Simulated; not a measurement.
Timings for C2H6NNa: HF and r²SCAN

C2H6NNa has 10 atoms, and is taken here with a charge of +1 and with spin multiplicity 2. A run at the r²SCAN-D4/def2-SVP level (87 basis functions) finished in 5.1 s, on 2 threads of an Intel Xeon at 2.5 GHz (Skylake/Cascade Lake). Every run below took under ten seconds.

Neighbour distances include: Na–N 2.25 Å, C–N 1.31 Å, C–C 1.39 Å, Na–H 2.44 Å. No bond of normal length joins C2H5NNa and H, which come within 0.82 Å. Single points, computed with an electronic-structure code. Settings: unrestricted. Each one ran with 2 threads of an Intel Xeon at 2.5 GHz (Skylake/Cascade Lake).

Method     Basis                    Energy (hartree)  Wall time  Notes
r²SCAN-D4  def2-SVP (87 functions)  −296.33682        5.1 s      no search from other starts
HF         STO-3G (30 functions)    −291.76052        0.78 s

No ratio is drawn from the two times, since the runs differ in settings. ⟨S²⟩ of the unrestricted determinant reaches 1.03, against 0.75 for a pure spin state.

The r²SCAN-D4/def2-SVP run was launched with:
    dft run input.yaml --threads 2 --pin off --max-ram 4350MiB --events-out events.jsonl --progress --plain --runs-dir runs

Each time is the wall time of a single run on a shared host, where other jobs can slow it. The times of the program are those of a development build of December 2026. Unless noted, its times include a search for a lower state from other starts. Results belong to these settings; their convergence is not shown here.
